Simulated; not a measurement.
# HfB6 at 2 levels of theory: results, times and hardware

The system is a crystal of composition HfB6. A run at the r²SCAN level (7 atoms, 12×12×6 k mesh) finished in 6.2 min, on 1 thread of an Arm Neoverse V2.

Cell: 7 atoms, space group C2, edges of 3.134, 3.134 and 6.850 Å, angles of 99°, 99° and 59.3°, 8.13 Å³ per atom. Single points with forces, stress, bands on a path, DOS, Bader charges and populations, computed with an electronic-structure code. Settings: a 12×12×6 k mesh; no spin polarisation. Hardware for each run: 1 thread of an Arm Neoverse V2.
- PBE (plane waves to 420 eV with PAW; also fields on a grid): 4.2 min; no gap, pressure 0.0 GPa, largest force 0.007 eV/Å
- r²SCAN (plane waves to 500 eV with PAW): 6.2 min; no gap, pressure −1.4 GPa, largest force 0.036 eV/Å

No ratio is drawn from the two times, since the runs differ in settings.

The r²SCAN run was launched with `dft run input.yaml --threads 1 --pin off --max-ram 2560MiB --backend cpu --events-out ev --progress --plain --runs-dir out`.

Each time is the wall time of a single run on a host shared with other jobs, which makes it rough. The times of the program are those of a development build of December 2026. The results hold for the settings shown, and need not be converged.
